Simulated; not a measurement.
# AlSi16C15 at 3 levels of theory: results, times and hardware

The system is a supercell of composition AlSi16C15 with a charge of +1 per cell. A run at the HSE06 level (32 atoms, 1×1×1 shifted k mesh) needed 20 s, on one NVIDIA H100 GPU and 2 threads of an AMD EPYC 7R13 (Zen 3), building on an earlier run. Every run below took under a minute.

Cell: 32 atoms, edges of 7.586 Å, angles of 109.5°, 10.50 Å³ per atom. Single points with forces, computed with an electronic-structure code. Settings: a 1×1×1 shifted k mesh; spin-polarised; total moment held. Each run used one NVIDIA H100 GPU and 2 threads of an AMD EPYC 7R13 (Zen 3).

| Method | Basis | Gap (eV) | Largest force (eV/Å) | Net moment (μB) | Wall time | Notes |
| --- | --- | --- | --- | --- | --- | --- |
| PBE | PAW (an earlier set), 550 eV | 0.23 | 0.011 | 2.00 | 2.3 s |  |
| r²SCAN | PAW (an earlier set), 500 eV | 0.41 | 0.261 | 2.00 | 3.4 s |  |
| HSE06 | PAW (an earlier set), 420 eV | – | 0.144 | – | 20 s | started from an earlier run; also populations, field gradients and analysis of states |

No ratio to PBE is drawn for r²SCAN or HSE06, since the runs differ in settings. At one k point in this cell, the results of HSE06 may be off.

Each time is the wall time of a single run on a shared host, where other jobs can slow it. Other jobs may have used the GPU too. The program was a development build of December 2026, and later builds may differ in speed. With spin, its times can include a search for a lower state. Gaps lie between the cell's highest filled and lowest empty level on the k mesh. The 1×1×1 mesh is coarse, and a denser one would cost more. Results belong to these settings; their convergence is not shown here.
